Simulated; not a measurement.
# Si65 at 2 levels of theory: results, times and hardware

The system is a supercell of composition Si65 with a charge of −1 per cell. A run at the HSE06 level (65 atoms, 1×1×1 shifted k mesh) needed 41 s, on one NVIDIA GB300 GPU and 8 threads of an Arm Neoverse V2. Every run below took under a minute.

Cell: 65 atoms, edges of 10.866 Å, angles of 90°, 19.74 Å³ per atom. Single points with forces, populations and analysis of states, computed with an electronic-structure code. Settings: a 1×1×1 shifted k mesh; spin-polarised; symmetry off; total moment held. Each one ran with one NVIDIA GB300 GPU and 8 threads of an Arm Neoverse V2.
- r²SCAN (plane waves to 500 eV with PAW): 8.7 s; gap 0.12 eV, largest force 0.346 eV/Å, net moment 1.00 μB
- HSE06 (plane waves to 420 eV with PAW): 41 s; largest force 0.336 eV/Å

No cost ratio is given, since the runs differ in settings. At one k point in this cell, the results of HSE06 may be off.

The HSE06 run was launched with `dft run in.yaml --threads 8 --pin off --max-ram 118750MiB --runs-dir r --events-out ev --progress --plain --backend cuda --devices 0,`.

Each time is the wall time of a single run on a shared host, where other jobs can slow it. Other jobs may have used the GPU too. The times of the program are those of a development build of December 2026. With spin, its times can include a search for a lower state. Gaps lie between the cell's highest filled and lowest empty level on the k mesh. Some runs may not have reached the lowest state. The results hold for the settings shown, and need not be converged.
